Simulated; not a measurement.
# C3H8FO: results and run times by method

C3H8FO (SMILES CC(C)([OH2+])F) has 13 atoms, and is taken here with a charge of +1 and with spin multiplicity 1. A run at the r²SCAN-D4/def2-SVP level (110 basis functions) finished in 1.7 s, on 2 threads of an Arm Neoverse V1. Every run below took under ten seconds.

Neighbour distances include: C–F 1.35 Å, C–O 1.54 Å, C–C 1.50 Å, O–H 0.98 Å. Single points, run with an electronic-structure code. Hardware for each run: 2 threads of an Arm Neoverse V1.
- r²SCAN-D4 (def2-SVP, 110 functions; no search from other starts): 1.7 s; energy −293.53938 hartree
- HF (STO-3G, 33 functions): 0.14 s; energy −288.56963 hartree

No ratio is drawn from the two times, since the runs differ in settings.

The r²SCAN-D4/def2-SVP run was launched with `dft run input.yaml --threads 2 --pin off --max-ram 4350MiB --events-out events.jsonl --progress --plain --runs-dir runs`.

Times are wall-clock times, each measured once on a host shared with other jobs, which makes it rough. The program was a development build of December 2026, and later builds may differ in speed. Unless noted, its times include a search for a lower state from other starts. The results hold for the settings shown, and need not be converged.
